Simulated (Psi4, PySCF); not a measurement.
# CH5AlF: results and run times by method

CH5AlF (SMILES F[CH2][AlH3-]) has 8 atoms, and is taken here with a charge of −1 and with spin multiplicity 1.

Neighbour distances: Al–C 2.07 Å, C–F 1.42 Å, Al–H 1.61 to 1.62 Å, C–H 1.11 Å. Single points, run with Psi4 1.11. Settings: 6-311+G** (104 functions).
- HF (also forces): 6.9 s on 1 thread of an Intel Xeon Platinum 8375C (Ice Lake); energy −382.17136 hartree, HOMO–LUMO gap 10.43 eV
- ωB97X-V: 3.3 min on 1 thread of an Intel Xeon Platinum 8259CL (Cascade Lake); energy −383.36304 hartree, HOMO–LUMO gap 9.53 eV
- MP2 (7 frozen orbitals): 6.9 s on 1 thread of an Intel Xeon Platinum 8375C (Ice Lake); energy −382.62574 hartree, correlation energy −0.45438 hartree

No ratio to HF is drawn for ωB97X-V or MP2, since the runs differ in hardware or settings.

The geometry is the same as above. Single point with forces, computed with PySCF 2.14.0. Settings: Sapporo-DZP (71 functions), CCSD (7 frozen orbitals). Result: energy −382.57090 hartree, correlation energy −0.47437 hartree.

The CCSD/Sapporo-DZP run was launched with `OMP_NUM_THREADS=1 python job.py`.

Each time is the wall time of a single run on a host shared with other jobs, which makes it rough. Results belong to these settings; their convergence is not shown here.
